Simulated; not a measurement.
# What HF and r²SCAN cost for C2H6AlLi

C2H6AlLi (SMILES [LiH-][Al+][CH2]C) has 10 atoms, and is taken here as neutral and with spin multiplicity 1. A run at the r²SCAN-D4/def2-SVP level (85 basis functions) took 1.6 s, on 2 threads of an Arm Neoverse V2. Every run below took under ten seconds.

Neighbour distances include: Al–C 2.02 Å, Li–Al 2.60 Å, C–C 1.55 Å, C–H 1.09 to 1.11 Å. Single points, run with an electronic-structure code. Each one ran with 2 threads of an Arm Neoverse V2.

| Method | Basis | Energy (hartree) | Wall time | Notes |
| --- | --- | --- | --- | --- |
| r²SCAN-D4 | def2-SVP (85 functions) | −329.45098 | 1.6 s | no search from other starts |
| HF | STO-3G (30 functions) | −324.64081 | 0.10 s |  |

No ratio is drawn from the two times, since the runs differ in settings.

The r²SCAN-D4/def2-SVP run was launched with `dft run input.yaml --threads 2 --pin off --max-ram 4350MiB --events-out events.jsonl --progress --plain --runs-dir runs`.

Times are wall-clock times, each measured once on a host shared with other jobs, which makes it rough. The times of the program are those of a development build of December 2026. Unless noted, its times include a search for a lower state from other starts. The results hold for the settings shown, and need not be converged.
